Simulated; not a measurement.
# C4Si4 at 7 levels of theory: results, times and hardware

C4Si4 has 8 atoms, and is taken here with a charge of −1 and with spin multiplicity 2. A run at the CCSD(T)/def2-SVPD level (176 basis functions) finished in 47 s, on 4 threads of an AMD EPYC 9R45 (Zen 5), building on an earlier run. Every run below took under a minute.

Neighbour distances: Si–Si 2.26 to 2.64 Å, Si–C 1.74 to 2.06 Å, C–C 1.28 Å. Single points, run with an electronic-structure code. Settings: unrestricted; no search from other starts; started from an earlier run. Each one ran with 4 threads of an AMD EPYC 9R45 (Zen 5).

| Method | Basis | Energy (hartree) | Correlation energy (hartree) | Wall time | Notes |
| --- | --- | --- | --- | --- | --- |
| PBE-D4 | def2-TZVPD (320 functions) | −1309.53655 | – | 4.4 s | also forces |
| r²SCAN-D4 | def2-TZVPD (320 functions) | −1310.09243 | – | 18 s |  |
| HSE06-D4 | def2-TZVPD (320 functions) | −1309.58110 | – | 10 s |  |
| PBE0-D4 | def2-TZVPD (320 functions) | −1309.61319 | – | 12 s |  |
| r²SCAN0-D4 | def2-TZVPD (320 functions) | −1310.03548 | – | 41 s |  |
| MP2 | def2-TZVPD (320 functions) | −1308.02909 | −1.02916 | 12 s | 24 frozen orbitals |
| CCSD(T) | def2-SVPD (176 functions) | −1307.41945 | −0.99038 | 47 s | 24 frozen orbitals |

No ratio to PBE-D4/def2-TZVPD is drawn for the higher levels, since the runs differ in settings. ⟨S²⟩ of the unrestricted determinant reaches 1.13, against 0.75 for a pure spin state.

The CCSD(T)/def2-SVPD run was launched with `dft run in.yaml --threads 4 --pin off --events-out ev --progress --plain --max-ram 4787MiB`.

Times are wall-clock times, each measured once on a shared host, where other jobs can slow it. The times of the program are those of a development build of December 2026. The results hold for the settings shown, and need not be converged.
